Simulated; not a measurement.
# What r²SCAN and CCSD(T) cost for C4H9BF2O

C4H9BF2O (SMILES CC(CO)CB(F)F) has 17 atoms, and is taken here as neutral and with spin multiplicity 1. A run at the CCSD(T)/def2-SVP level (157 basis functions) finished in 68 s, on 4 threads of an Arm Neoverse V1. Every run below took under five minutes.

Neighbour distances include: C–O 1.45 Å, B–F 1.35 to 1.38 Å, C–C 1.53 to 1.54 Å, B–C 1.60 Å. Single points, computed with an electronic-structure code. Hardware for each run: 4 threads of an Arm Neoverse V1.
- PBE0 (def2-SVPD, 241 functions; also forces): 8.1 s; energy −456.93618 hartree, HOMO–LUMO gap 8.77 eV, dipole 4.35 D
- MP2 (def2-TZVPP, 374 functions; 8 frozen orbitals): 13 s; energy −456.99536 hartree, correlation energy −1.53465 hartree
- CCSD(T) (def2-SVP, 157 functions; 8 frozen orbitals): 68 s; energy −456.23270 hartree, correlation energy −1.30727 hartree

No ratio to PBE0/def2-SVPD is drawn for MP2/def2-TZVPP or CCSD(T)/def2-SVP, since the runs differ in settings.

Another geometry was used too. Neighbour distances include: C–O 1.41 Å, B–F 1.32 Å, C–C 1.53 to 1.54 Å, B–C 1.58 Å. Single point, run with an electronic-structure code. Settings: def2-SVP (157 functions); no search from other starts. r²SCAN-D4 took 2.1 s on 4 threads of an Arm Neoverse V1. Result: energy −457.15053 hartree.

The CCSD(T)/def2-SVP run was launched with `dft run input.yaml --threads 4 --pin off --max-ram 7830MiB --events-out events.jsonl --progress --plain --runs-dir runs`.

Times are wall-clock times, each measured once on a shared host, where other jobs can slow it. The program was a development build of December 2026, and later builds may differ in speed. Unless noted, its times include a search for a lower state from other starts. The results hold for the settings shown, and need not be converged.
